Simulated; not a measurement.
# What PBE and r²SCAN cost for Sc2S3

The system is a crystal of composition Sc2S3. A relaxation of cell and atoms at the r²SCAN+rVV10 level (10 atoms, 6×6×4 k mesh) took 2.5 min, on 4 threads of an Arm Neoverse V1. Every run below took under five minutes.

Starting cell: 10 atoms, space group Immm, edges of 8.236, 8.236 and 7.254 Å, angles of 131.3°, 131.3° and 35.9°, 20.76 Å³ per atom. Relaxation of cell and atoms, computed with an electronic-structure code. Settings: plane waves to 500 eV with PAW; a 6×6×4 k mesh; no spin polarisation. r²SCAN+rVV10 took 2.5 min on 4 threads of an Arm Neoverse V1. Result: relaxed volume 21.25 Å³/atom, gap 1.34 eV.

Another cell: 5 atoms, space group Immm, edges of 6.561 Å, angles of 147.5°, 133.9° and 57.5°, 21.72 Å³ per atom. Single point with analysis of states, computed with an electronic-structure code. Settings: plane waves to 420 eV with PAW; a 10×10×10 k mesh; no spin polarisation; started from an earlier run. PBE took 9.7 s on 1 thread of an Intel Xeon 6975P-C (Granite Rapids). Result: gap 1.09 eV.

The r²SCAN+rVV10 run was launched with `dft run input.yaml --threads 4 --pin off --max-ram 4608MiB --backend cpu --events-out ev --progress --plain --runs-dir out`.

Times are wall-clock times, each measured once on a shared host, where other jobs can slow it. The program was a development build of December 2026, and later builds may differ in speed. Gaps are read on the k mesh, which can miss the band edges. Results belong to these settings; their convergence is not shown here.
